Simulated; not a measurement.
# Al13: results and run times by method

Al13 has 13 atoms, and is taken here with a charge of +1 and with spin multiplicity 1. A run at the PBE0/def2-TZVP level (481 basis functions) finished in 1.9 min, on 4 threads of an Arm Neoverse N1. Every run below took under five minutes.

Neighbour distances: Al–Al 2.67 to 2.99 Å. Single points, computed with an electronic-structure code. Settings: def2-TZVP (481 functions). Hardware for each run: 4 threads of an Arm Neoverse N1.

| Method | Energy (hartree) | Wall time |
| --- | --- | --- |
| LDA | −3138.19471 | 43 s |
| PBE | −3149.97261 | 71 s |
| r²SCAN | −3151.33730 | 3.0 min |
| PBE0 | −3150.20912 | 1.9 min |

At the same numerical settings on the same kind of machine, r²SCAN took about 2.6 times as long as PBE, and PBE0 about 1.6 times.

The PBE0 run was launched with `dft run input.yaml --threads 4 --pin off --max-ram 11776MiB --backend cpu --events-out ev --progress --plain --runs-dir out`.

Each time is the wall time of a single run on a shared host, where other jobs can slow it. The times of the program are those of a development build of December 2026. Unless noted, its times include a search for a lower state from other starts. Results belong to these settings; their convergence is not shown here.
